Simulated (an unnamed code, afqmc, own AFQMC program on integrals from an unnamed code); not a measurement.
# CuNH3 at 8 levels of theory: results, times and hardware

CuNH3 has 5 atoms, and is taken here as neutral and with spin multiplicity 2. A run at the CCSD(T)/def2-QZVPP level (247 basis functions) finished in 36 s in the unnamed code, on one NVIDIA H100 GPU and 1 thread of an AMD EPYC 7R13 (Zen 3).

Neighbour distances: Cu–N 2.03 Å, N–H 1.02 Å. Single points, computed with the unnamed code. Settings: unrestricted.

| Method | Basis | Energy (hartree) | Correlation energy (hartree) | Wall time | Hardware | Notes |
| --- | --- | --- | --- | --- | --- | --- |
| PBE | def2-TZVP (94 functions) | −1696.77706 | – | 2.1 s | 1 thread, AMD EPYC 7R13 (Zen 3) |  |
| r²SCAN | def2-TZVP (94 functions) | −1697.04052 | – | 3.8 s | 1 thread, AMD EPYC 7R13 (Zen 3) |  |
| B3LYP | def2-TZVP (94 functions) | −1697.14424 | – | 2.4 s | 1 thread, AMD EPYC 7R13 (Zen 3) |  |
| PBE0 | def2-TZVP (94 functions) | −1696.77614 | – | 2.4 s | 1 thread, AMD EPYC 7R13 (Zen 3) |  |
| ωB97M-V | def2-TZVP (94 functions) | −1696.96228 | – | 9.5 s | 1 thread, AMD EPYC 7R13 (Zen 3) |  |
| B2PLYP | def2-TZVP (94 functions) | −1696.73674 | – | 5.5 s | 1 thread, AMD EPYC 7R13 (Zen 3) | 10 frozen orbitals |
| CCSD(T) | def2-TZVPP (137 functions) | −1695.85393 | −0.70841 | 17 s | 1 × NVIDIA H100 + 1 thread, AMD EPYC 7R13 (Zen 3) | 10 frozen orbitals |
| CCSD(T) | def2-QZVPP (247 functions) | −1695.94277 | −0.75372 | 36 s | 1 × NVIDIA H100 + 1 thread, AMD EPYC 7R13 (Zen 3) | 10 frozen orbitals |

No ratio to PBE/def2-TZVP is drawn for the higher levels, because of different hardware or settings or searches for a lower state.

The geometry is the same as above. Single point, computed with afqmc (an in-house AFQMC program). Settings: def2-TZVP (94 functions); unrestricted; 19 correlated electrons; integrals made beforehand. AFQMC/CISD (phaseless, with the CISD trial state; statistical error 0.31 millihartree) result: energy −1695.76669 hartree.

Neighbour distances at the start: Cu–N 1.83 Å, N–H 1.02 Å. Geometry optimisation, run with the unnamed code. Settings: def2-SVP (60 functions); unrestricted. PBE0 took 6.5 s on one NVIDIA H100 GPU and 1 thread of an AMD EPYC 7R13 (Zen 3). Result: energy −1696.45843 hartree, dipole 4.63 D.

The CCSD(T)/def2-QZVPP run was launched with `dft run in.yaml --threads 1 --pin off --events-out ev --progress --plain --max-ram 24576MiB --backend cuda --devices 0, --max-vram 18GiB`.

Each time is the wall time of a single run on a host shared with other jobs, which makes it rough. Other jobs may have used the GPU too. The times of the unnamed code are those of a development build of December 2026. Unless noted, its times include a search for a lower state from other starts. The results hold for the settings shown, and need not be converged.
